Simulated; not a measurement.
# What LDA and CCSD(T) cost for CH3MgS

CH3MgS (SMILES C[S][Mg]) has 6 atoms, and is taken here as neutral and with spin multiplicity 2. A run at the CCSD(T)/def2-QZVPP level (280 basis functions) finished in 15 s, on one NVIDIA H100 GPU and 2 threads of an AMD EPYC 7R13 (Zen 3). Every run below took under a minute.

Neighbour distances: Mg–S 2.33 Å, C–S 1.82 Å, C–H 1.09 Å. Single points, computed with an electronic-structure code. Settings: unrestricted.

| Method | Basis | Energy (hartree) | Correlation energy (hartree) | Dipole (D) | Wall time | Hardware | Notes |
| --- | --- | --- | --- | --- | --- | --- | --- |
| LDA | def2-TZVPP (147 functions) | −635.50998 | – | – | 1.3 s | 2 threads, AMD EPYC 7R13 (Zen 3) |  |
| revPBE-D4 | def2-TZVPP (147 functions) | −638.10112 | – | – | 2.2 s | 2 threads, AMD EPYC 7R13 (Zen 3) |  |
| B97M-V | def2-TZVPP (147 functions) | −638.06591 | – | – | 8.5 s | 2 threads, AMD EPYC 7R13 (Zen 3) |  |
| r²SCAN-D4 | def2-TZVPP (147 functions) | −638.13552 | – | 2.44 | 4.2 s | 2 threads, AMD EPYC 7R13 (Zen 3) | also forces |
| BHLYP-D4 | def2-TZVPP (147 functions) | −638.19248 | – | – | 2.8 s | 2 threads, AMD EPYC 7R13 (Zen 3) |  |
| HSE06-D4 | def2-TZVPP (147 functions) | −637.90839 | – | – | 2.7 s | 2 threads, AMD EPYC 7R13 (Zen 3) |  |
| PBE0-D4 | def2-TZVPP (147 functions) | −637.92401 | – | – | 2.5 s | 2 threads, AMD EPYC 7R13 (Zen 3) |  |
| PBE-QIDH | def2-TZVPP (147 functions) | −637.79267 | – | – | 4.8 s | 2 threads, AMD EPYC 7R13 (Zen 3) | 7 frozen orbitals |
| RPA@PBE | def2-TZVPP (147 functions) | −637.66004 | −0.89111 | – | 5.5 s | 2 threads, AMD EPYC 7R13 (Zen 3) | 7 frozen orbitals |
| CCSD(T) | def2-TZVPP (147 functions) | −637.38843 | −0.58785 | – | 5.0 s | 1 × NVIDIA H100 + 2 threads, AMD EPYC 7R13 (Zen 3) | 7 frozen orbitals |
| CCSD(T) | def2-QZVPP (280 functions) | −637.47601 | −0.65355 | – | 15 s | 1 × NVIDIA H100 + 2 threads, AMD EPYC 7R13 (Zen 3) | 7 frozen orbitals |

No ratio to LDA/def2-TZVPP is drawn for the higher levels, because of different hardware or settings or searches for a lower state.

The CCSD(T)/def2-QZVPP run was launched with `dft run in.yaml --threads 2 --pin off --events-out ev --progress --plain --max-ram 22528MiB --backend cuda --devices 0, --max-vram 18GiB`.

Times are wall-clock times, each measured once on a shared host, where other jobs can slow it. Other jobs may have used the GPU too. The program was a development build of December 2026, and later builds may differ in speed. Unless noted, its times include a search for a lower state from other starts. The results hold for the settings shown, and need not be converged.
